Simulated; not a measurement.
How long does CCSD(T) take for GaSiNH6O?

GaSiNH6O (SMILES N[SiH](O)[GaH2]) has 10 atoms, and is taken here as neutral and with spin multiplicity 1. A run at the CCSD(T)/def2-TZVPP level (236 basis functions) finished in 1.7 min, on 4 threads of an Arm Neoverse V2. Every run below took under five minutes.

Neighbour distances include: Ga–Si 2.41 Å, Si–O 1.66 Å, Si–N 1.72 Å, Ga–H 1.57 to 1.58 Å. Single points, run with an electronic-structure code. Hardware for each run: 4 threads of an Arm Neoverse V2.

Method      Basis                       Energy (hartree)  Correlation energy (hartree)  HOMO–LUMO gap (eV)  Dipole (D)  Wall time  Notes
LDA         def2-TZVPP (236 functions)  −2342.85057       –                             3.25                –           1.0 s
BLYP-D4     def2-TZVPP (236 functions)  −2348.10791       –                             3.35                –           1.6 s
B97M-V      def2-TZVPP (236 functions)  −2347.59028       –                             3.77                –           6.5 s
r²SCAN-D4   def2-TZVPP (236 functions)  −2347.95866       –                             3.88                2.56        3.8 s      also forces
HSE06-D4    def2-TZVPP (236 functions)  −2347.53229       –                             4.59                –           2.5 s
PBE0-D4     def2-TZVPP (236 functions)  −2347.54651       –                             5.35                –           2.2 s
r²SCAN0-D4  def2-TZVPP (236 functions)  −2347.91082       –                             5.64                –           4.1 s
B2PLYP      def2-TZVPP (236 functions)  −2347.48326       –                             –                   –           4.1 s      16 frozen orbitals
MP2         def2-QZVPP (453 functions)  −2346.28361       −1.10304                      –                   –           15 s       16 frozen orbitals
RPA@PBE     def2-TZVPP (236 functions)  −2346.36696       −1.31202                      –                   –           3.9 s      16 frozen orbitals
CCSD(T)     def2-TZVPP (236 functions)  −2345.99344       −0.86944                      –                   –           1.7 min    16 frozen orbitals

At the same numerical settings on the same kind of machine, B2PLYP/def2-TZVPP took about 4.1 times as long as LDA/def2-TZVPP, RPA@PBE/def2-TZVPP about 3.9 times and CCSD(T)/def2-TZVPP about 100 times. No ratio to LDA/def2-TZVPP is drawn for r²SCAN-D4/def2-TZVPP or MP2/def2-QZVPP, since the runs differ in settings.

The CCSD(T)/def2-TZVPP run was launched with:
    dft run in.yaml --threads 4 --pin off --events-out ev --progress --plain --max-ram 10444MiB

Times are wall-clock times, each measured once on a shared host, where other jobs can slow it. The program was a development build of December 2026, and later builds may differ in speed. Unless noted, its times include a search for a lower state from other starts. The results hold for the settings shown, and need not be converged.
